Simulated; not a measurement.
# How long does CCSD(T) take for C4H9B2Cl?

C4H9B2Cl (SMILES CC[C-]1[BH2-][Cl+]B[CH+]1) has 16 atoms, and is taken here as neutral and with spin multiplicity 1. A run at the CCSD(T)/def2-SVP level (147 basis functions) finished in 25 s, on 4 threads of an Arm Neoverse V2. Every run below took under a minute.

Neighbour distances include: B–Cl 1.83 to 2.10 Å, C–C 1.38 to 1.54 Å, B–C 1.50 to 1.57 Å, C–H 1.10 Å. Single points, run with an electronic-structure code. Hardware for each run: 4 threads of an Arm Neoverse V2.
- MP2 (def2-TZVPP, 354 functions; 11 frozen orbitals): 8.1 s; energy −666.73946 hartree, correlation energy −1.06857 hartree
- CCSD(T) (def2-SVP, 147 functions; 11 frozen orbitals): 25 s; energy −666.26240 hartree, correlation energy −0.96919 hartree

No ratio is drawn from the two times, since the runs differ in settings.

Another geometry was used too. Neighbour distances include: B–Cl 1.74 to 1.92 Å, C–C 1.36 to 1.53 Å, B–C 1.50 to 1.59 Å, C–H 1.08 to 1.09 Å. Single point, computed with an electronic-structure code. Settings: def2-SVP (147 functions); no search from other starts. r²SCAN-D4 took 1.9 s on 4 threads of an Arm Neoverse V2. Result: energy −667.28637 hartree.

The CCSD(T)/def2-SVP run was launched with `dft run input.yaml --threads 4 --pin off --max-ram 7830MiB --events-out events.jsonl --progress --plain --runs-dir runs`.

Times are wall-clock times, each measured once on a shared host, where other jobs can slow it. The program was a development build of December 2026, and later builds may differ in speed. Unless noted, its times include a search for a lower state from other starts. The results hold for the settings shown, and need not be converged.
